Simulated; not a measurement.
# What PBE and RPA@PBE cost for Ba5S4

Ba5S4 has 9 atoms, and is taken here as neutral and with spin multiplicity 1. A run at the RPA@PBE/def2-TZVP level (348 basis functions) finished in 37 s, on 4 threads of an Arm Neoverse V2, building on an earlier run. Every run below took under a minute.

Neighbour distances: Ba–Ba 4.16 to 4.81 Å, Ba–S 2.74 to 3.03 Å. Single points, run with an electronic-structure code. Settings: def2-TZVP (348 functions); no search from other starts; core potential; started from an earlier run. Each one ran with 4 threads of an Arm Neoverse V2.

| Method | Energy (hartree) | Correlation energy (hartree) | HOMO–LUMO gap (eV) | Dipole (D) | Wall time | Notes |
| --- | --- | --- | --- | --- | --- | --- |
| BLYP-D4 | −1720.66699 | – | 0.68 | – | 18 s |  |
| PBE-D4 | −1720.20912 | – | 0.79 | 2.83 | 17 s | also forces |
| r²SCAN-D4 | −1720.73621 | – | 0.96 | – | 33 s |  |
| CAM-B3LYP-D4 | −1720.63596 | – | 2.65 | – | 30 s |  |
| PBE0-D4 | −1720.23288 | – | 1.61 | – | 25 s |  |
| B2PLYP | −1719.81854 | – | – | – | 48 s | 20 frozen orbitals |
| MP2 | −1717.80472 | −1.54895 | – | – | 27 s | 20 frozen orbitals |
| RPA@PBE | −1718.65300 | −2.50152 | – | – | 37 s | 20 frozen orbitals |

No ratio to PBE-D4 is drawn for the higher levels, since the runs differ in settings.

The RPA@PBE run was launched with `dft run in.yaml --threads 4 --pin off --events-out ev --progress --plain --max-ram 4787MiB`.

Each time is the wall time of a single run on a host shared with other jobs, which makes it rough. The times of the program are those of a development build of December 2026. Results belong to these settings; their convergence is not shown here.
